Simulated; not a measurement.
# The cost of calculations on CH6FSi2

CH6FSi2 (SMILES C[SiH](F)[SiH2]) has 10 atoms, and is taken here as neutral and with spin multiplicity 4, which need not be its ground state. A run at the HSE06-D3(BJ)-ATM/cc-pVTZ level (212 basis functions) finished in 7.0 s, on 4 threads of an AMD EPYC 7B13 (Zen 3). Every run below took under ten seconds.

Neighbour distances include: Si–Si 2.33 Å, Si–F 1.61 Å, Si–C 1.86 Å, Si–H 1.49 Å. Single points with forces, computed with an electronic-structure code. Settings: unrestricted. Each one ran with 4 threads of an AMD EPYC 7B13 (Zen 3).

| Method | Basis | Energy (hartree) | Dipole (D) | Wall time |
| --- | --- | --- | --- | --- |
| B3LYP | cc-pVDZ (94 functions) | −720.36434 | 1.95 | 8.0 s |
| HSE06-D3(BJ)-ATM | cc-pVTZ (212 functions) | −720.02059 | 1.82 | 7.0 s |

No ratio is drawn from the two times, since the runs differ in settings.

The HSE06-D3(BJ)-ATM/cc-pVTZ run was launched with `dft run in.yaml --threads 4 --pin off --events-out ev --progress --plain --max-ram 10444MiB`.

Each time is the wall time of a single run on a shared host, where other jobs can slow it. The program was a development build of December 2026, and later builds may differ in speed. Unless noted, its times include a search for a lower state from other starts. Results belong to these settings; their convergence is not shown here.
